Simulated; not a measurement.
# What HF and r²SCAN cost for BSiPNH8

BSiPNH8 (SMILES [BH2-]1[NH2+][SiH2][PH2+]1) has 12 atoms, and is taken here with a charge of +1 and with spin multiplicity 1. A run at the r²SCAN-D4/def2-SVP level (104 basis functions) finished in 1.9 s, on 2 threads of an Intel Xeon Platinum 8259CL (Cascade Lake). Every run below took under ten seconds.

Neighbour distances include: Si–P 2.25 Å, Si–N 1.85 Å, B–P 1.97 Å, B–N 1.65 Å. Single points, computed with an electronic-structure code. Each run used 2 threads of an Intel Xeon Platinum 8259CL (Cascade Lake).

| Method | Basis | Energy (hartree) | HOMO–LUMO gap (eV) | Wall time | Notes |
| --- | --- | --- | --- | --- | --- |
| r²SCAN-D4 | def2-SVP (104 functions) | −714.67148 | 5.98 | 1.9 s | no search from other starts |
| HF | STO-3G (36 functions) | −705.22638 | – | 0.24 s |  |

No cost ratio is given, since the runs differ in settings.

The r²SCAN-D4/def2-SVP run was launched with `dft run input.yaml --threads 2 --pin off --max-ram 4350MiB --events-out events.jsonl --progress --plain --runs-dir runs`.

Times are wall-clock times, each measured once on a shared host, where other jobs can slow it. The times of the program are those of a development build of December 2026. Unless noted, its times include a search for a lower state from other starts. The results hold for the settings shown, and need not be converged.
